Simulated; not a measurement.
# How long does PBE0-DH take for SiH2SOBrCl?

SiH2SOBrCl has 7 atoms, and is taken here with a charge of −1 and with spin multiplicity 2. A run at the PBE0-DH/aug-cc-pVTZ level (301 basis functions) finished in 42 s, on 4 threads of an AMD EPYC 9R45 (Zen 5). Every run below took under a minute.

Neighbour distances include: Si–Br 2.21 Å, Si–Cl 2.04 Å, Si–S 2.10 Å, Si–O 1.62 Å. Single point, run with an electronic-structure code. Settings: STO-3G (52 functions); unrestricted; scalar-relativistic. HSE06 took 0.45 s on 4 threads of an AMD EPYC 9R45 (Zen 5). Result: energy −3782.56012 hartree.

Another geometry was used too. Neighbour distances include: Si–Br 2.20 Å, Si–Cl 2.06 Å, Si–S 2.05 Å, Si–O 1.62 Å. The geometry need not be a minimum. Single point with forces, run with an electronic-structure code. Settings: aug-cc-pVTZ (301 functions); unrestricted. PBE0-DH (25 frozen orbitals) took 42 s on 4 threads of an AMD EPYC 9R45 (Zen 5). Result: energy −3797.84625 hartree.

The PBE0-DH/aug-cc-pVTZ run was launched with `dft run in.yaml --threads 4 --pin off --events-out ev --progress --plain --max-ram 10444MiB`.

Each time is the wall time of a single run on a host shared with other jobs, which makes it rough. The program was a development build of December 2026, and later builds may differ in speed. Unless noted, its times include a search for a lower state from other starts. Results belong to these settings; their convergence is not shown here.
